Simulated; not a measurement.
# Timings for C2H5Li: HF and r²SCAN

C2H5Li has 8 atoms, and is taken here as neutral and with spin multiplicity 1. A run at the r²SCAN-D4/def2-SVP level (62 basis functions) took 2.2 s, on 2 threads of an AMD EPYC (Zen 3). Every run below took under ten seconds.

Neighbour distances: C–C 1.20 Å, Li–C 2.29 Å, C–H 1.05 Å, Li–H 1.40 Å. No bond of normal length joins C2H3Li, H and H, which come within 0.81 Å. Single points, run with an electronic-structure code. Hardware for each run: 2 threads of an AMD EPYC (Zen 3).
- r²SCAN-D4 (def2-SVP, 62 functions; no search from other starts): 2.2 s; energy −86.44575 hartree
- HF (STO-3G, 20 functions): 0.37 s; energy −84.86349 hartree

No ratio is drawn from the two times, since the runs differ in settings.

The r²SCAN-D4/def2-SVP run was launched with `dft run input.yaml --threads 2 --pin off --max-ram 4350MiB --events-out events.jsonl --progress --plain --runs-dir runs`.

Each time is the wall time of a single run on a host shared with other jobs, which makes it rough. The times of the program are those of a development build of December 2026. Unless noted, its times include a search for a lower state from other starts. The results hold for the settings shown, and need not be converged.
